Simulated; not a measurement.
# What PBE and CCSD(T) cost for SiPF

SiPF has 3 atoms, and is taken here with a charge of +1 and with spin multiplicity 2. A run at the CCSD(T)/def2-QZVPP level (197 basis functions) took 7.8 min, on 4 threads of an Arm Neoverse V1. Every run below took under ten minutes.

Neighbour distances: Si–P 2.22 Å, P–F 1.61 Å. Single points, run with an electronic-structure code. Settings: unrestricted.

| Method | Basis | Energy (hartree) | Correlation energy (hartree) | Wall time | Hardware | Notes |
| --- | --- | --- | --- | --- | --- | --- |
| LDA | cc-pVDZ (50 functions) | −727.24851 | – | 7.5 s | 1 thread, Intel Xeon at 2.5 GHz |  |
| PBE | cc-pVDZ (50 functions) | −729.91025 | – | 19 s | 1 thread, Intel Xeon at 2.5 GHz |  |
| r²SCAN | cc-pVDZ (50 functions) | −730.20136 | – | 41 s | 1 thread, Intel Xeon at 2.5 GHz | also forces |
| HF | cc-pVDZ (50 functions) | −728.76277 | – | 50 s | 1 thread, Intel Xeon at 2.5 GHz |  |
| B3LYP | cc-pVDZ (50 functions) | −730.33819 | – | 11 s | 1 thread, Intel Xeon at 2.5 GHz |  |
| PBE0 | cc-pVDZ (50 functions) | −729.95474 | – | 11 s | 1 thread, Intel Xeon at 2.5 GHz | also forces |
| ωB97X-V | cc-pVDZ (50 functions) | −730.15669 | – | 36 s | 1 thread, Intel Xeon at 2.5 GHz |  |
| B2PLYP | cc-pVDZ (50 functions) | −729.97933 | – | 20 s | 1 thread, Intel Xeon at 2.5 GHz | 11 frozen orbitals |
| RPA@PBE | cc-pVDZ (50 functions) | −729.29640 | −0.57395 | 21 s | 1 thread, Intel Xeon at 2.5 GHz | 11 frozen orbitals |
| CCSD | cc-pVDZ (50 functions) | −729.12872 | −0.36726 | 77 s | 1 thread, Intel Xeon at 2.5 GHz | 11 frozen orbitals |
| CCSD(T) | def2-TZVPP (115 functions) | −729.31230 | −0.48152 | 20 s | 1 × NVIDIA H100 + 2 threads, AMD EPYC 7R13 (Zen 3) | 11 frozen orbitals |
| CCSD(T) | def2-QZVPP (197 functions) | −729.37275 | −0.51861 | 7.8 min | 4 threads, Arm Neoverse V1 | 11 frozen orbitals |
| CCSDT(Q) | cc-pVDZ (50 functions) | −729.14318 | −0.38171 | 4.3 min | 1 thread, Intel Xeon at 2.5 GHz | 11 frozen orbitals |

No ratio to PBE/cc-pVDZ is drawn for the higher levels, because of different hardware or settings or searches for a lower state. Some correlated runs don't start from the lowest Hartree–Fock determinant. ⟨S²⟩ of the unrestricted determinant reaches 1.16, against 0.75 for a pure spin state. The T1 diagnostic reaches 0.075, so coupled cluster is less dependable here than usual. A busy host probably lengthened the run of HF/cc-pVDZ.

The CCSD(T)/def2-QZVPP run was launched with `dft run in.yaml --threads 4 --pin off --events-out ev --progress --plain --max-ram 9574MiB`.

Times are wall-clock times, each measured once on a shared host, where other jobs can slow it. Other jobs may have used the GPU too. The program was a development build of December 2026, and later builds may differ in speed. Unless noted, its times include a search for a lower state from other starts. Results belong to these settings; their convergence is not shown here.
